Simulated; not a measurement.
# The cost of calculations on Zr32NO64

The system is a supercell of composition Zr32NO64. A run at the HSE06 level (97 atoms, 1×1×1 k mesh) took 3.9 min, on 8 threads of an Intel Xeon 6975P-C (Granite Rapids), building on an earlier run. Every run below took under five minutes.

Cell: 97 atoms, edges of 10.241, 10.241 and 10.568 Å, angles of 90°, 11.43 Å³ per atom. Single points with forces, computed with an electronic-structure code. Settings: a 1×1×1 k mesh; spin-polarised; total moment held. Each run used 8 threads of an Intel Xeon 6975P-C (Granite Rapids).

| Method | Basis | Gap (eV) | Largest force (eV/Å) | Net moment (μB) | Wall time | Notes |
| --- | --- | --- | --- | --- | --- | --- |
| PBE | PAW (an earlier set), 420 eV | 1.27 | 0.030 | 1.00 | 6.1 s | started from an earlier run |
| r²SCAN | PAW (an earlier set), 500 eV | 1.85 | 0.166 | 1.00 | 21 s |  |
| HSE06 | PAW (an earlier set), 420 eV | 3.05 | 0.745 | 1.00 | 3.9 min | started from an earlier run; also populations, field gradients and analysis of states |

No ratio to PBE is drawn for r²SCAN or HSE06, since the runs differ in settings. The gap is 1.78 eV wider with HSE06 than with PBE.

The HSE06 run was launched with `dft run input.yaml --threads 8 --pin off --max-ram 19783MiB --backend cpu --events-out ev --progress --plain --runs-dir out`.

Times are wall-clock times, each measured once on a host shared with other jobs, which makes it rough. The times of the program are those of a development build of December 2026. With spin, its times can include a search for a lower state. Gaps lie between the cell's highest filled and lowest empty level on the k mesh. Results belong to these settings; their convergence is not shown here.
